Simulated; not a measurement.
CH3Cl2In at 11 levels of theory: results, times and hardware

CH3Cl2In has 7 atoms, and is taken here as neutral and with spin multiplicity 3, which need not be its ground state. A run at the CCSD(T)/def2-SVP level (91 basis functions) took 2.2 min, on 1 thread of an Arm Neoverse V2.

Neighbour distances include: In–Cl 3.04 Å, In–C 2.19 Å, C–Cl 1.77 to 1.81 Å, In–H 1.71 to 1.72 Å. Single points, computed with an electronic-structure code. Settings: def2-SVP (91 functions); unrestricted; core potential. Each run used 1 thread of an Arm Neoverse V2.

Method   Energy (hartree)  Correlation energy (hartree)  Wall time  Notes
PBE      −1149.50528       –                             21 s
SVWN5    −1146.28479       –                             11 s
r²SCAN   −1149.92237       –                             54 s
HF       −1147.28336       –                             13 s
B3LYP    −1150.02008       –                             30 s
HSE06    −1149.55541       –                             32 s
PBE0     −1149.57417       –                             32 s
B2PLYP   −1149.29638       –                             32 s       15 frozen orbitals
MP2      −1147.78079       −0.49743                      9.3 s      15 frozen orbitals
RPA@PBE  −1148.09125       −0.86962                      38 s       15 frozen orbitals
CCSD(T)  −1147.85114       −0.56779                      2.2 min    15 frozen orbitals

No ratio to PBE is drawn for the higher levels, because of different settings or searches for a lower state. MP2 gives 88 % of the correlation energy of CCSD(T).

The CCSD(T) run was launched with:
    dft run molecule.yaml --threads 1 --pin off --max-ram 2610MiB --events-out events.jsonl --progress --plain --runs-dir runs

Each time is the wall time of a single run on a host shared with other jobs, which makes it rough. The program was a development build of December 2026, and later builds may differ in speed. Unless noted, its times include a search for a lower state from other starts. The results hold for the settings shown, and need not be converged.
